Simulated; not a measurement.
What PBE and CCSDT(Q) cost for PNH4

PNH4 has 6 atoms, and is taken here as neutral and with spin multiplicity 3, which need not be its ground state. A run at the CCSDT(Q)/cc-pVTZ level (120 basis functions) took 3.0 min, on one NVIDIA H100 GPU and 2 threads of an AMD EPYC 7R13 (Zen 3). Every run below took under five minutes.

Neighbour distances: P–N 1.75 Å, P–H 1.42 Å, N–H 1.01 Å. Single points, computed with an electronic-structure code. Settings: cc-pVTZ (120 functions); unrestricted.

Method    Energy (hartree)  Correlation energy (hartree)  Wall time  Hardware                                            Notes
PBE       −398.15399        –                             4.8 s      1 × NVIDIA H100 + 2 threads, AMD EPYC 7R13 (Zen 3)
r²SCAN    −398.32263        –                             3.0 s      1 × NVIDIA H100 + 2 threads, AMD EPYC 7R13 (Zen 3)
HF        −397.38336        –                             4.8 s      1 thread, AMD EPYC 7R13 (Zen 3)
B3LYP     −398.40240        –                             1.6 s      1 × NVIDIA H100 + 2 threads, AMD EPYC 7R13 (Zen 3)
PBE0      −398.18214        –                             1.9 s      1 × NVIDIA H100 + 2 threads, AMD EPYC 7R13 (Zen 3)
ωB97M-V   −398.31311        –                             2.0 s      1 × NVIDIA H100 + 2 threads, AMD EPYC 7R13 (Zen 3)
B2PLYP    −398.20259        –                             2.6 s      1 × NVIDIA H100 + 2 threads, AMD EPYC 7R13 (Zen 3)  6 frozen orbitals
RPA@PBE   −398.01107        −0.65959                      2.9 s      1 × NVIDIA H100 + 2 threads, AMD EPYC 7R13 (Zen 3)  6 frozen orbitals
CCSD(T)   −397.80213        −0.41876                      3.5 s      1 × NVIDIA H100 + 2 threads, AMD EPYC 7R13 (Zen 3)  6 frozen orbitals
CCSDT(Q)  −397.80453        −0.42115                      3.0 min    1 × NVIDIA H100 + 2 threads, AMD EPYC 7R13 (Zen 3)  6 frozen orbitals

No ratio to PBE is drawn for the higher levels, because of searches for a lower state. CCSDT(Q) lies 2.40 millihartree below CCSD(T).

The CCSDT(Q) run was launched with:
    dft run in.yaml --threads 2 --pin off --events-out ev --progress --plain --max-ram 15360MiB --backend cuda --devices 0, --max-vram 18GiB

Each time is the wall time of a single run on a shared host, where other jobs can slow it. Other jobs may have used the GPU too. The program was a development build of December 2026, and later builds may differ in speed. Unless noted, its times include a search for a lower state from other starts. Results belong to these settings; their convergence is not shown here.
